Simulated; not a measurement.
# The cost of calculations on C4H6ClFO2

C4H6ClFO2 (SMILES FC(Cl)C1OCCO1) has 14 atoms, and is taken here as neutral and with spin multiplicity 1. A run at the r²SCAN-D4/def2-SVP level (146 basis functions) took 2.3 s, on 4 threads of an Arm Neoverse V1.

Neighbour distances include: C–Cl 1.77 Å, C–F 1.36 Å, C–O 1.39 to 1.42 Å, C–C 1.54 to 1.55 Å. Single points, computed with an electronic-structure code. Hardware for each run: 4 threads of an Arm Neoverse V1.

| Method | Basis | Energy (hartree) | Wall time | Notes |
| --- | --- | --- | --- | --- |
| r²SCAN-D4 | def2-SVP (146 functions) | −865.81186 | 2.3 s | no search from other starts |
| HF | STO-3G (50 functions) | −853.43850 | 0.22 s |  |

No cost ratio is given, since the runs differ in settings.

The r²SCAN-D4/def2-SVP run was launched with `dft run input.yaml --threads 4 --pin off --max-ram 7830MiB --events-out events.jsonl --progress --plain --runs-dir runs`.

Times are wall-clock times, each measured once on a shared host, where other jobs can slow it. The program was a development build of December 2026, and later builds may differ in speed. Unless noted, its times include a search for a lower state from other starts. Results belong to these settings; their convergence is not shown here.
